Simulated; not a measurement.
C5H5B2N at 2 levels of theory: results, times and hardware

C5H5B2N (SMILES BB1C=CC=C1C#N) has 13 atoms, and is taken here as neutral and with spin multiplicity 1. A run at the r²SCAN-D4/def2-SVP level (137 basis functions) took 6.9 s, on 2 threads of an AMD EPYC (Zen 3). Every run below took under ten seconds.

Neighbour distances include: C–N 1.15 Å, C–C 1.34 to 1.47 Å, B–C 1.58 to 1.61 Å, B–B 1.61 Å. Single points, computed with an electronic-structure code. Each run used 2 threads of an AMD EPYC (Zen 3).

Method     Basis                     Energy (hartree)  HOMO–LUMO gap (eV)  Wall time  Notes
r²SCAN-D4  def2-SVP (137 functions)  −297.47452        1.93                6.9 s      no search from other starts
HF         STO-3G (45 functions)     −292.30853        –                   1.3 s

No cost ratio is given, since the runs differ in settings.

The r²SCAN-D4/def2-SVP run was launched with:
    dft run input.yaml --threads 2 --pin off --max-ram 5220MiB --events-out events.jsonl --progress --plain --runs-dir runs

Times are wall-clock times, each measured once on a shared host, where other jobs can slow it. The times of the program are those of a development build of December 2026. Unless noted, its times include a search for a lower state from other starts. Results belong to these settings; their convergence is not shown here.
